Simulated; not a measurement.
# Timings for In3P2Cl3: PBE, CCSD(T) and more

In3P2Cl3 has 8 atoms, and is taken here as neutral and with spin multiplicity 1. A run at the CCSD(T)/def2-SVP level (168 basis functions) finished in 15 s, on one NVIDIA H100 GPU and 2 threads of an AMD EPYC 7R13 (Zen 3), building on an earlier run. Every run below took under a minute.

Neighbour distances: In–Cl 2.62 to 2.79 Å, In–P 2.98 to 3.03 Å, P–P 1.94 Å. Single points, run with an electronic-structure code. Settings: no search from other starts; core potential; started from an earlier run. Hardware for each run: one NVIDIA H100 GPU and 2 threads of an AMD EPYC 7R13 (Zen 3).
- BLYP-D4 (def2-TZVP, 335 functions): 13 s; energy −2634.00487 hartree, HOMO–LUMO gap 1.75 eV
- PBE-D4 (def2-TZVP, 335 functions; also forces): 11 s; energy −2633.23544 hartree, HOMO–LUMO gap 1.73 eV, dipole 2.31 D
- r²SCAN-D4 (def2-TZVP, 335 functions): 15 s; energy −2634.14454 hartree, HOMO–LUMO gap 1.88 eV
- PBE0-D4 (def2-TZVP, 335 functions): 11 s; energy −2633.36802 hartree, HOMO–LUMO gap 3.00 eV
- B2PLYP (def2-TZVP, 335 functions; 37 frozen orbitals): 17 s; energy −2632.79697 hartree
- CCSD(T) (def2-SVP, 168 functions; 37 frozen orbitals): 15 s; energy −2628.17733 hartree, correlation energy −0.96217 hartree

No ratio to PBE-D4/def2-TZVP is drawn for the higher levels, since the runs differ in settings. A busy host probably lengthened these runs.

The CCSD(T)/def2-SVP run was launched with `dft run in.yaml --threads 2 --pin off --events-out ev --progress --plain --max-ram 32768MiB --backend cuda --devices 0, --max-vram 18GiB`.

Times are wall-clock times, each measured once on a host shared with other jobs, which makes it rough. Other jobs may have used the GPU too. The program was a development build of December 2026, and later builds may differ in speed. The results hold for the settings shown, and need not be converged.
